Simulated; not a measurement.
# PbSn3O4: results and run times by method

The system is a crystal of composition PbSn3O4. A run at the HSE06 level (8 atoms, 4×2×4 k mesh) took 2.9 min, on one NVIDIA H100 GPU and 2 threads of an AMD EPYC 7R13 (Zen 3).

Cell: 8 atoms, space group Pmm2, edges of 3.842, 7.647 and 4.858 Å, angles of 90°, 17.84 Å³ per atom. Single points with forces, stress and bands on a path, computed with an electronic-structure code. Settings: no spin polarisation.

| Method | Basis | k mesh | Gap (eV) | Pressure (GPa) | Largest force (eV/Å) | Wall time | Hardware | Notes |
| --- | --- | --- | --- | --- | --- | --- | --- | --- |
| PBE | PAW, 420 eV | 6×4×6 | 0.23 | 5.1 | 0.516 | 32 s | 2 threads, AMD EPYC 7R13 (Zen 3) | also fields on a grid |
| r²SCAN | PAW, 500 eV | 6×4×6 | 0.42 | 1.2 | 0.018 | 33 s | 2 threads, AMD EPYC 7R13 (Zen 3) |  |
| HSE06 | PAW, 420 eV | 4×2×4 | 0.66 | 0.7 | 0.189 | 2.9 min | 1 × NVIDIA H100 + 2 threads, AMD EPYC 7R13 (Zen 3) |  |
| PBE0 | PAW, 420 eV | 4×2×4 | 1.29 | 0.7 | 0.205 | 2.0 min | 1 × NVIDIA H100 + 2 threads, AMD EPYC 7R13 (Zen 3) |  |

No ratio to PBE is drawn for r²SCAN, HSE06 or PBE0, since the runs differ in hardware or settings. A busy host probably lengthened the run of PBE0.

Starting cell: 8 atoms, space group Pmm2, edges of 3.888, 7.742 and 4.835 Å, angles of 90°, 18.19 Å³ per atom. Relaxation of cell and atoms, run with an electronic-structure code. Further output: fields on a grid. Settings: plane waves to 500 eV with PAW; a 6×4×6 k mesh; no spin polarisation. r²SCAN+rVV10 took 3.5 min on 2 threads of an AMD EPYC 7R13 (Zen 3). Result: relaxed volume 17.84 Å³/atom, gap 0.39 eV.

The r²SCAN+rVV10 run was launched with `dft run input.yaml --threads 2 --pin off --max-ram 29491MiB --backend cpu --events-out ev --progress --plain --runs-dir out`.

Times are wall-clock times, each measured once on a host shared with other jobs, which makes it rough. Other jobs may have used the GPU too. The times of the program are those of a development build of December 2026. Gaps are read on the k mesh, which can miss the band edges. Results belong to these settings; their convergence is not shown here.
